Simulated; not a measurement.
What PBE and CCSD(T) cost for CH4NSi

CH4NSi (SMILES [CH-]=[SiH]N) has 7 atoms, and is taken here with a charge of −1 and with spin multiplicity 1. A run at the CCSD(T)/def2-TZVPPD level (190 basis functions) finished in 32 s, on 2 threads of an Arm Neoverse V2. Every run below took under a minute.

Neighbour distances include: Si–N 1.76 Å, Si–C 1.69 Å, Si–H 1.53 Å, N–H 1.01 Å. Single points, computed with an electronic-structure code. Settings: def2-TZVPPD (190 functions). Hardware for each run: 2 threads of an Arm Neoverse V2.

Method     Energy (hartree)  Correlation energy (hartree)  HOMO–LUMO gap (eV)  Wall time  Notes
PBE-D4     −384.48009        –                             –                   1.6 s
r²SCAN-D4  −384.66067        –                             –                   3.2 s
B3LYP-D4   −384.77724        –                             –                   2.4 s
PBE0-D4    −384.50571        –                             3.78                2.0 s
ωB97M-V    −384.67511        –                             –                   7.5 s
CCSD(T)    −384.10337        −0.58040                      –                   32 s       7 frozen orbitals

With matching settings and hardware, r²SCAN-D4 took about 2.0 times as long as PBE-D4, ωB97M-V about 4.7 times and CCSD(T) about 20 times. The highest filled level lies above zero in at least one run, where the extra charge is then held only by the finite basis.

Neighbour distances at the start include: Si–N 1.80 Å, Si–C 1.72 Å, Si–H 1.52 Å, N–H 1.01 to 1.02 Å. Geometry optimisations, run with an electronic-structure code.

Method   Basis                       Energy (hartree)  Wall time  Hardware
r²SCAN   def2-SVP (66 functions)     −384.42355        27 s       1 thread, Arm Neoverse V2
PBE0-D4  def2-TZVPD (153 functions)  −384.50351        23 s       2 threads, Arm Neoverse V2

No ratio is drawn from the two times, since the runs differ in hardware and settings.

The CCSD(T)/def2-TZVPPD run was launched with:
    dft run in.yaml --threads 2 --pin off --events-out ev --progress --plain --max-ram 4352MiB

Times are wall-clock times, each measured once on a shared host, where other jobs can slow it. The times of the program are those of a development build of December 2026. Unless noted, its times include a search for a lower state from other starts. The results hold for the settings shown, and need not be converged.
